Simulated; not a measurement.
# The cost of calculations on CH4OS

CH4OS (SMILES OCS) has 7 atoms, and is taken here as neutral and with spin multiplicity 3, which need not be its ground state. A run at the CAM-B3LYP-D4/ANO-RCC-VTZP level (150 basis functions) took 8.5 s, on 2 threads of an Intel Xeon Platinum 8488C (Sapphire Rapids). Every run below took under ten seconds.

Neighbour distances include: C–S 1.79 Å, C–O 1.41 Å, S–H 1.34 Å, O–H 0.96 Å. Single points, computed with an electronic-structure code. Each run used 2 threads of an Intel Xeon Platinum 8488C (Sapphire Rapids).
- B3LYP5 (6-31++G**, 82 functions; unrestricted; no search from other starts; scalar-relativistic): 0.95 s; energy −514.62743 hartree
- B97 (def2-mTZVPP, 90 functions; restricted open-shell; also forces): 4.4 s; energy −513.65687 hartree, dipole 2.29 D
- CAM-B3LYP-D4 (ANO-RCC-VTZP, 150 functions; unrestricted; also forces): 8.5 s; energy −514.92043 hartree, dipole 1.69 D

No ratio to B3LYP5/6-31++G** is drawn for B97/def2-mTZVPP or CAM-B3LYP-D4/ANO-RCC-VTZP, since the runs differ in settings.

The CAM-B3LYP-D4/ANO-RCC-VTZP run was launched with `dft run in.yaml --threads 2 --pin off --events-out ev --progress --plain --max-ram 4352MiB`.

Each time is the wall time of a single run on a shared host, where other jobs can slow it. The program was a development build of December 2026, and later builds may differ in speed. Unless noted, its times include a search for a lower state from other starts. The results hold for the settings shown, and need not be converged.
